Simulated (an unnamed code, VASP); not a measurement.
# TaSi15O32 at 3 levels of theory: results, times and hardware

The system is a supercell of composition TaSi15O32 with a charge of +1 per cell. A run at the HSE06 level (48 atoms, 1×1×1 k mesh) needed 12 s in the unnamed code, on 8 threads of an Intel Xeon 6975P-C (Granite Rapids), building on an earlier run.

Cell: 48 atoms, edges of 10.098 Å, angles of 119.6°, 119.6° and 90.7°, 15.27 Å³ per atom. Single points with forces, computed with the unnamed code. Settings: no spin polarisation. Hardware for each run: 8 threads of an Intel Xeon 6975P-C (Granite Rapids).
- PBE (plane waves to 420 eV with PAW (an earlier set); 2×2×2 shifted mesh; started from an earlier run; also populations and analysis of states): 7.5 s; gap 4.51 eV, largest force 0.056 eV/Å
- r²SCAN (plane waves to 500 eV with PAW (an earlier set); 1×1×1 mesh): 3.1 s; gap 4.90 eV, largest force 0.333 eV/Å
- HSE06 (plane waves to 420 eV with PAW (an earlier set); 1×1×1 mesh; started from an earlier run; also populations and analysis of states): 12 s; gap 6.14 eV, largest force 0.394 eV/Å

No ratio to PBE is drawn for r²SCAN or HSE06, since the runs differ in settings.

The cell is the same as above. Single points with forces and stress, run with VASP 6.6.1. Settings: a 1×1×1 k mesh; no spin polarisation.
- PBE (plane waves to 520 eV with PAW (O, Si, Ta_pv)): largest force 0.142 eV/Å
- r²SCAN (plane waves to 580 eV with PAW (O, Si, Ta_pv)): largest force 0.334 eV/Å
- HSE06 (plane waves to 520 eV with PAW (O, Si, Ta_pv); PRECFOCK = Fast): largest force 0.414 eV/Å

The HSE06 (unnamed code) run was launched with `dft run input.yaml --threads 8 --pin off --max-ram 18841MiB --backend cpu --events-out ev --progress --plain --runs-dir out`.

Times are wall-clock times, each measured once on a shared host, where other jobs can slow it. The unnamed code was a development build of December 2026, and later builds may differ in speed. Gaps lie between the cell's highest filled and lowest empty level on the k mesh. The 1×1×1 mesh is coarse, and a denser one would cost more. The results hold for the settings shown, and need not be converged.
